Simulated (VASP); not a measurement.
# The cost of calculations on SnSi4

The system is a crystal of composition SnSi4. A run at the r²SCAN level (5 atoms, 10×10×10 k mesh) needed 13 min in VASP, with 1 MPI rank on an AMD EPYC (Zen 5).

Cell: 5 atoms, space group I4/mmm, edges of 5.402 Å, angles of 129.3°, 129.3° and 74.6°, 18.42 Å³ per atom. Single points with forces and stress, run with VASP 6.6.1. Settings: a 10×10×10 k mesh; no spin polarisation.

| Method | Basis | Gap (eV) | Pressure (GPa) | Largest force (eV/Å) | Wall time | Hardware | Notes |
| --- | --- | --- | --- | --- | --- | --- | --- |
| PBE | PAW (Si, Sn_d), 500 eV | none | −0.1 | 0.002 | 3.2 min | 1 MPI rank, Intel Xeon | also fields on a grid |
| r²SCAN | PAW (Si, Sn_d), 550 eV | none | −1.0 | 0.040 | 13 min | 1 MPI rank, AMD EPYC (Zen 5) |  |

No ratio is drawn from the two times, since the runs differ in hardware and settings. The time of r²SCAN includes a first step with PBE, which took 2.9 min.

Each step of the r²SCAN run was launched with `mpirun -np 1 vasp_std > vasp.out`.

Each time is the wall time of a single run on a host shared with other jobs, which makes it rough. Results belong to these settings; their convergence is not shown here.
